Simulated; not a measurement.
# The cost of calculations on C2H10OSi2

C2H10OSi2 (SMILES [SiH3]CCO[SiH3]) has 15 atoms, and is taken here as neutral and with spin multiplicity 1. A geometry optimisation at the PBE0-D4/STO-3G level (43 basis functions) finished in 42 s, on 1 thread of an Arm Neoverse N1. Every run below took under a minute.

Neighbour distances at the start include: Si–O 1.60 Å, Si–C 1.85 Å, C–O 1.44 Å, C–C 1.50 Å. Geometry optimisations, run with an electronic-structure code. Settings: STO-3G (43 functions).
- PBE-D4: 29 s on 1 thread of an Arm Neoverse V1; energy −727.23320 hartree, dipole 0.73 D
- PBE0-D4: 42 s on 1 thread of an Arm Neoverse N1; energy −727.36356 hartree, dipole 0.83 D

No cost ratio is given, since the runs differ in hardware and settings.

The PBE0-D4 run was launched with `dft run input.yaml --threads 1 --pin off --max-ram 2048MiB --backend cpu --events-out ev --progress --plain --runs-dir out`.

Each time is the wall time of a single run on a shared host, where other jobs can slow it. The program was a development build of December 2026, and later builds may differ in speed. Unless noted, its times include a search for a lower state from other starts. The results hold for the settings shown, and need not be converged.
